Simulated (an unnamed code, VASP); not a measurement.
# Si11AsO24 at 3 levels of theory: results, times and hardware

The system is a supercell of composition Si11AsO24 with a charge of −1 per cell. A run at the HSE06 level (36 atoms, 1×1×1 shifted k mesh) finished in 24 s in the unnamed code, on 8 threads of an Intel Xeon at 2.7 GHz, building on an earlier run.

Cell: 36 atoms, edges of 7.454, 7.454 and 10.042 Å, angles of 70.3°, 70.3° and 71.4°, 13.36 Å³ per atom. Single points with forces, computed with the unnamed code. Settings: a 1×1×1 shifted k mesh; no spin polarisation. Each run used 8 threads of an Intel Xeon at 2.7 GHz.
- PBE (plane waves to 550 eV with PAW (an earlier set)): 6.2 s; gap 3.90 eV, largest force 0.024 eV/Å
- r²SCAN (plane waves to 500 eV with PAW (an earlier set)): 7.9 s; gap 4.27 eV, largest force 0.575 eV/Å
- HSE06 (plane waves to 420 eV with PAW (an earlier set); started from an earlier run; also populations and analysis of states): 24 s; gap 5.23 eV, largest force 0.819 eV/Å

No ratio to PBE is drawn for r²SCAN or HSE06, since the runs differ in settings.

The cell is the same as above. Single points with forces and stress, computed with VASP 6.6.1. Settings: no spin polarisation.
- PBE (plane waves to 520 eV with PAW (As, O, Si); 1×1×1 mesh): largest force 0.214 eV/Å
- r²SCAN (plane waves to 580 eV with PAW (As, O, Si); 1×1×1 shifted mesh; symmetry off): largest force 0.467 eV/Å
- HSE06 (plane waves to 520 eV with PAW (As, O, Si); 1×1×1 shifted mesh; PRECFOCK = Fast): largest force 0.692 eV/Å

The HSE06 (unnamed code) run was launched with `dft run input.yaml --threads 8 --pin off --max-ram 19783MiB --backend cpu --events-out ev --progress --plain --runs-dir out`.

Times are wall-clock times, each measured once on a host shared with other jobs, which makes it rough. The times of the unnamed code are those of a development build of December 2026. Gaps lie between the cell's highest filled and lowest empty level on the k mesh. The 1×1×1 mesh is coarse, and a denser one would cost more. Results belong to these settings; their convergence is not shown here.
